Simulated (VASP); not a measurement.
# What PBE and r²SCAN cost for HfSi3

The system is a crystal of composition HfSi3. A run at the r²SCAN level (4 atoms, 12×12×12 k mesh) took 5.0 min in VASP, with 1 MPI rank on an AMD EPYC (Zen 5). Every run below took under ten minutes.

Cell: 4 atoms, space group Fm-3m, edges of 4.566 Å, angles of 60°, 16.83 Å³ per atom. Single points, computed with VASP 6.6.1. Settings: a 12×12×12 k mesh; no spin polarisation.

| Method | Basis | Gap (eV) | Pressure (GPa) | Wall time | Hardware | Notes |
| --- | --- | --- | --- | --- | --- | --- |
| PBE | PAW (Hf_pv, Si), 520 eV | none | −0.2 | 46 s | 1 MPI rank, AMD EPYC 9R45 (Zen 5) | also fields on a grid |
| r²SCAN | PAW (Hf_pv, Si), 550 eV | none | −2.0 | 5.0 min | 1 MPI rank, AMD EPYC (Zen 5) |  |

No ratio is drawn from the two times, since the runs differ in hardware and settings. The time of r²SCAN includes a first step with PBE, which took 58 s.

Each step of the r²SCAN run was launched with `mpirun -np 1 vasp_std > vasp.out`.

Times are wall-clock times, each measured once on a shared host, where other jobs can slow it. The results hold for the settings shown, and need not be converged.
